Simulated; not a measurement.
# Timings for NiCu2O3: PBE and r²SCAN

The system is a crystal of composition NiCu2O3. A relaxation of cell and atoms at the r²SCAN level (6 atoms, 12×12×12 k mesh) took 11 min, on 1 thread of an Intel Xeon 6975P-C (Granite Rapids).

Starting cell: 6 atoms, space group Immm, edges of 2.969, 4.199 and 5.143 Å, angles of 114.1°, 106.8° and 90°, 9.26 Å³ per atom. Relaxation of cell and atoms, run with an electronic-structure code. Further output: populations. Settings: plane waves to 500 eV with PAW; a 12×12×12 k mesh; spin-polarised. r²SCAN took 11 min on 1 thread of an Intel Xeon 6975P-C (Granite Rapids). Result: relaxed volume 9.19 Å³/atom, no gap.

Starting cell: 6 atoms, space group Immm, edges of 2.995, 4.235 and 5.187 Å, angles of 114.1°, 106.8° and 90°, 9.50 Å³ per atom. Relaxation of cell and atoms, run with an electronic-structure code. Further output: populations. Settings: plane waves to 420 eV with PAW; a 12×12×12 k mesh; spin-polarised. PBE took 15 min on 1 thread of an Intel Xeon Platinum 8488C (Sapphire Rapids). Result: relaxed volume 9.48 Å³/atom, no gap, net moment 0.72 μB.

The r²SCAN run was launched with `dft run input.yaml --threads 1 --pin off --max-ram 2560MiB --backend cpu --events-out ev --progress --plain --runs-dir out`.

Each time is the wall time of a single run on a host shared with other jobs, which makes it rough. The program was a development build of December 2026, and later builds may differ in speed. With spin, its times can include a search for a lower state. Some runs may not have reached the lowest state. The results hold for the settings shown, and need not be converged.
